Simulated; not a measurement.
How long does PBE0 take for CH5AlOS?

CH5AlOS (SMILES [AlH2][O]CS) has 9 atoms, and is taken here as neutral and with spin multiplicity 1. A geometry optimisation at the PBE0/6-31G* level (78 basis functions) needed 90 s, on 1 thread of an Intel Xeon Platinum 8375C (Ice Lake).

Neighbour distances at the start include: C–S 1.82 Å, Al–O 1.84 Å, C–O 1.38 Å, S–H 1.47 Å. Geometry optimisations, computed with an electronic-structure code.

Method  Basis                    Energy (hartree)  Dipole (D)  Wall time  Hardware
LDA     6-31G* (78 functions)    −753.58751        2.49        32 s       1 thread, Arm Neoverse V1
PBE-D4  def2-SVP (89 functions)  −756.25487        2.55        29 s       2 threads, AMD EPYC 7R43 (Zen 3)
PBE0    6-31G* (78 functions)    −756.56176        2.56        90 s       1 thread, Intel Xeon Platinum 8375C (Ice Lake)

No ratio to PBE-D4/def2-SVP is drawn for PBE0/6-31G*, since the runs differ in hardware and settings.

Another geometry was used too. Neighbour distances include: C–S 1.83 Å, Al–O 1.65 Å, C–O 1.38 Å, S–H 1.33 Å. Single point, run with an electronic-structure code. Settings: def2-SVP (89 functions); no search from other starts. r²SCAN-D4 took 9.1 s on 1 thread of an Intel Xeon at 2.5 GHz (Skylake/Cascade Lake). Result: energy −756.56745 hartree.

A busy host probably lengthened the run of r²SCAN-D4.

The PBE0/6-31G* run was launched with:
    dft run input.yaml --threads 1 --pin off --max-ram 2048MiB --backend cpu --events-out ev --progress --plain --runs-dir out

Times are wall-clock times, each measured once on a shared host, where other jobs can slow it. The program was a development build of December 2026, and later builds may differ in speed. Unless noted, its times include a search for a lower state from other starts. The results hold for the settings shown, and need not be converged.
